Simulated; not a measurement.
# Timings for ThGe2: PBE, HSE06 and more

The system is a crystal of composition ThGe2. A run at the HSE06 level (3 atoms, 6×6×6 k mesh) took 2.5 min, on 2 threads of an Intel Xeon Platinum 8259CL (Cascade Lake). Every run below took under five minutes.

Cell: 3 atoms, space group P6/mmm, edges of 4.450, 4.450 and 4.032 Å, angles of 90°, 90° and 120°, 23.05 Å³ per atom. Single points with forces, stress, populations and fields on a grid, computed with an electronic-structure code. Settings: no spin polarisation. Hardware for each run: 2 threads of an Intel Xeon Platinum 8259CL (Cascade Lake).
- PBE (plane waves to 420 eV with PAW; 10×10×8 mesh; also bands on a path, DOS and Bader charges): 39 s; no gap, pressure 0.0 GPa
- r²SCAN (plane waves to 500 eV with PAW; 10×10×8 mesh): 16 s; no gap, pressure −1.0 GPa
- HSE06 (plane waves to 420 eV with PAW; 6×6×6 mesh): 2.5 min; no gap, pressure −1.2 GPa

No ratio to PBE is drawn for r²SCAN or HSE06, since the runs differ in settings.

The HSE06 run was launched with `dft run input.yaml --threads 2 --pin off --max-ram 3072MiB --backend cpu --events-out ev --progress --plain --runs-dir out`.

Each time is the wall time of a single run on a host shared with other jobs, which makes it rough. The times of the program are those of a development build of December 2026. The results hold for the settings shown, and need not be converged.
